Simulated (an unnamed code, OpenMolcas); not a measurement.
# How long does CCSD(T) take for CH3BF2?

CH3BF2 (SMILES BC(F)F) has 7 atoms, and is taken here as neutral and with spin multiplicity 1. A run at the CCSD(T)/def2-TZVPP level (166 basis functions) finished in 42 s in the unnamed code, on 2 threads of an Arm Neoverse V1.

Neighbour distances: C–F 1.36 Å, B–C 1.58 Å, C–H 1.11 Å, B–H 1.19 Å. Single points, computed with the unnamed code. Each one ran with 2 threads of an Arm Neoverse V1.

| Method | Basis | Energy (hartree) | Correlation energy (hartree) | HOMO–LUMO gap (eV) | Dipole (D) | Wall time | Notes |
| --- | --- | --- | --- | --- | --- | --- | --- |
| LDA | def2-TZVPP (166 functions) | −262.58232 | – | 3.69 | – | 0.90 s |  |
| revPBE-D4 | def2-TZVPP (166 functions) | −264.43767 | – | 3.97 | – | 1.6 s |  |
| B97M-V | def2-TZVPP (166 functions) | −264.45103 | – | 4.70 | – | 8.0 s |  |
| r²SCAN-D4 | def2-TZVPP (166 functions) | −264.39001 | – | 4.65 | 1.84 | 3.7 s | also forces |
| HSE06-D4 | def2-TZVPP (166 functions) | −264.22933 | – | 5.83 | – | 2.2 s |  |
| LC-ωPBE | def2-TZVPP (166 functions) | −264.36248 | – | 11.85 | – | 2.0 s |  |
| PBE0-D4 | def2-TZVPP (166 functions) | −264.24174 | – | 6.63 | – | 2.0 s |  |
| B2PLYP | def2-TZVPP (166 functions) | −264.34784 | – | – | – | 3.5 s | 4 frozen orbitals |
| MP2 | def2-QZVPP (318 functions) | −264.09004 | −0.82441 | – | – | 13 s | 4 frozen orbitals |
| RPA@PBE | def2-TZVPP (166 functions) | −264.41072 | −1.20300 | – | – | 3.8 s | 4 frozen orbitals |
| CCSD(T) | def2-TZVPP (166 functions) | −264.06081 | −0.80683 | – | – | 42 s | 4 frozen orbitals |

On like hardware and at like settings, B2PLYP/def2-TZVPP took about 2.2 times as long as revPBE-D4/def2-TZVPP, RPA@PBE/def2-TZVPP about 2.3 times and CCSD(T)/def2-TZVPP about 26 times. No ratio to revPBE-D4/def2-TZVPP is drawn for r²SCAN-D4/def2-TZVPP or MP2/def2-QZVPP, since the runs differ in settings.

Another geometry was used too. Neighbour distances: C–F 1.36 to 1.37 Å, B–C 1.58 Å, C–H 1.11 Å, B–H 1.16 Å. Single points with forces, run with OpenMolcas 26.06. Each run used 1 thread of an Arm Neoverse V1.

| Method | Basis | Energy (hartree) | HOMO–LUMO gap (eV) | Dipole (D) |
| --- | --- | --- | --- | --- |
| SVWN5 | aug-cc-pVDZ (119 functions) | −262.49886 | 3.67 | 1.99 |
| TPSS | def2-TZVP (142 functions) | −264.54506 | 4.27 | 1.94 |
| TPSSh | aug-cc-pVDZ (119 functions) | −264.44135 | 5.33 | 2.07 |

The CCSD(T)/def2-TZVPP run was launched with `dft run in.yaml --threads 2 --pin off --events-out ev --progress --plain --max-ram 4352MiB`.

Each time is the wall time of a single run on a host shared with other jobs, which makes it rough. The times of the unnamed code are those of a development build of December 2026. Unless noted, its times include a search for a lower state from other starts. Results belong to these settings; their convergence is not shown here.
